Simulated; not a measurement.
# What PBE and PBE0 cost for Sn9N

Sn9N has 10 atoms, and is taken here as neutral and with spin multiplicity 2. A run at the PBE0-D4/def2-SVP level (248 basis functions) finished in 42 s, on 4 threads of an Arm Neoverse V2.

Neighbour distances: Sn–Sn 3.01 to 3.21 Å, Sn–N 2.27 Å. Single points, run with an electronic-structure code. Settings: def2-SVP (248 functions); unrestricted; no search from other starts; core potential. Hardware for each run: 4 threads of an Arm Neoverse V2.

| Method | Energy (hartree) | Wall time | Notes |
| --- | --- | --- | --- |
| PBE-D4 | −1983.77004 | 19 s | started from an earlier run |
| PBE0-D4 | −1983.79797 | 42 s |  |

No ratio is drawn from the two times, since the runs differ in settings.

The PBE0-D4 run was launched with `dft run in.yaml --threads 4 --pin off --events-out ev --progress --plain --max-ram 6963MiB`.

Times are wall-clock times, each measured once on a host shared with other jobs, which makes it rough. The times of the program are those of a development build of December 2026. Results belong to these settings; their convergence is not shown here.
